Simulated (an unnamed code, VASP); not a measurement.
# HfB2N4: results and run times by method

The system is a crystal of composition HfB2N4. A run at the r²SCAN level (7 atoms, 10×10×10 k mesh) took 19 min in VASP, with 1 MPI rank on an AMD EPYC (Zen 5).

Starting cell: 7 atoms, space group I-4, edges of 5.400 Å, angles of 130.3°, 130.3° and 73°, 12.79 Å³ per atom. Relaxation of cell and atoms, computed with the unnamed code. Settings: plane waves to 420 eV with PAW; a 5×5×5 k mesh; no spin polarisation; PBE. Result: relaxed volume 9.01 Å³/atom, no gap.

Another cell: 7 atoms, space group I-4, edges of 4.388 Å, angles of 115.6°, 115.6° and 97.8°, 9.01 Å³ per atom. Single point with forces and stress, computed with VASP 6.6.1. Settings: plane waves to 660 eV with PAW (B, Hf_pv, N); a 10×10×10 k mesh; no spin polarisation. r²SCAN took 19 min with 1 MPI rank on an AMD EPYC (Zen 5). Result: no gap, pressure −4.7 GPa, largest force 0.123 eV/Å.

The time of r²SCAN includes a first step with PBE, which took 4.2 min.

Each step of the r²SCAN run was launched with `mpirun -np 1 vasp_std > vasp.out`.

Times are wall-clock times, each measured once on a host shared with other jobs, which makes it rough. The unnamed code was a development build of December 2026. The results hold for the settings shown, and need not be converged.
